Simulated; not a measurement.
# How long does HSE06 take for K8Mg8F25?

The system is a supercell of composition K8Mg8F25 with a charge of +1 per cell. A relaxation of the atoms at the HSE06 level (41 atoms, 1×1×1 shifted k mesh) took 11 s, on one NVIDIA GB200 GPU and 8 threads of an Arm Neoverse V2. Every run below took under a minute.

Starting cell: 41 atoms, edges of 7.983 Å, angles of 90°, 12.41 Å³ per atom. Relaxation of the atoms, run with an electronic-structure code. Further output: populations and analysis of states. Settings: plane waves to 420 eV with PAW; a 1×1×1 shifted k mesh; no spin polarisation; symmetry off. HSE06 took 11 s on one NVIDIA GB200 GPU and 8 threads of an Arm Neoverse V2. Result: gap 3.04 eV.

Starting cell: 41 atoms, edges of 7.983 Å, angles of 90°, 12.41 Å³ per atom. Its atoms' positions may differ from those above. Relaxation of the atoms, computed with an electronic-structure code. Further output: populations. Settings: plane waves to 420 eV with PAW; a 1×1×1 shifted k mesh; no spin polarisation; symmetry off. PBEsol took 5.6 s on one NVIDIA GB200 GPU and 8 threads of an Arm Neoverse V2. Result: gap 0.61 eV.

The HSE06 run was launched with `dft run in.yaml --threads 8 --pin off --max-ram 118750MiB --runs-dir r --events-out ev --progress --plain --backend cuda --devices 0, --max-vram 170GiB`.

Each time is the wall time of a single run on a shared host, where other jobs can slow it. Other jobs may have used the GPU too. The times of the program are those of a development build of December 2026. Gaps lie between the cell's highest filled and lowest empty level on the k mesh. The 1×1×1 mesh is coarse, and a denser one would cost more. Results belong to these settings; their convergence is not shown here.
